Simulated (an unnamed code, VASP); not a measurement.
How long does r²SCAN take for CeC2?

The system is a crystal of composition CeC2. A run at the r²SCAN level (3 atoms, 14×14×14 k mesh) took 62 s in the unnamed code, on 4 threads of an AMD EPYC (Zen 3).

Starting cell: 6 atoms, space group I4/mmm, edges of 3.924, 3.924 and 8.591 Å, angles of 62.8°, 62.8° and 90°, 16.83 Å³ per atom. Relaxation of cell and atoms, computed with VASP 6.6.1. Further output: populations. Settings: plane waves to 600 eV with PAW (C, Ce); a 6×6×3 k mesh; spin-polarised; PBE+U (U = 4 eV on Ce). Result: relaxed volume 14.74 Å³/atom, no gap.

Another cell: 3 atoms, space group I4/mmm, edges of 4.194 Å, angles of 125.7°, 125.7° and 80.4°, 15.65 Å³ per atom. Single point with forces and stress, computed with the unnamed code. Settings: plane waves to 500 eV with PAW; a 14×14×14 k mesh; no spin polarisation. r²SCAN took 62 s on 4 threads of an AMD EPYC (Zen 3). Result: no gap, pressure −4.3 GPa, largest force 0.388 eV/Å.

The r²SCAN run was launched with:
    dft run input.yaml --threads 4 --pin off --max-ram 10240MiB --backend cpu --events-out ev --progress --plain --runs-dir out

Times are wall-clock times, each measured once on a shared host, where other jobs can slow it. The times of the unnamed code are those of a development build of December 2026. Some runs may not have reached the lowest state. Results belong to these settings; their convergence is not shown here.
